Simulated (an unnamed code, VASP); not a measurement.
# What r²SCAN cost for MoPd3As4

The system is a crystal of composition MoPd3As4. A relaxation of cell and atoms at the r²SCAN+rVV10 level (8 atoms, 6×6×6 k mesh) took 88 s in the unnamed code, on 4 threads of an Arm Neoverse V1.

Starting cell: 8 atoms, space group R-3m, edges of 10.448 Å, angles of 22.6°, 18.51 Å³ per atom. Relaxation of cell and atoms, computed with the unnamed code. Settings: plane waves to 500 eV with PAW; a 6×6×6 k mesh; no spin polarisation. r²SCAN+rVV10 took 88 s on 4 threads of an Arm Neoverse V1. Result: relaxed volume 18.70 Å³/atom, no gap.

Another cell: 8 atoms, space group R-3m, edges of 10.408, 10.408 and 10.410 Å, angles of 22.8°, 18.50 Å³ per atom. Single point with forces and stress, run with VASP 6.6.1. Settings: plane waves to 500 eV with PAW (As, Mo_sv, Pd); a 6×6×6 k mesh; no spin polarisation; PBEsol. Result: no gap, pressure 0.3 GPa, largest force 0.016 eV/Å.

The r²SCAN+rVV10 run was launched with `dft run input.yaml --threads 4 --pin off --max-ram 4608MiB --backend cpu --events-out ev --progress --plain --runs-dir out`.

Each time is the wall time of a single run on a host shared with other jobs, which makes it rough. The unnamed code was a development build of December 2026, and later builds may differ in speed. The results hold for the settings shown, and need not be converged.
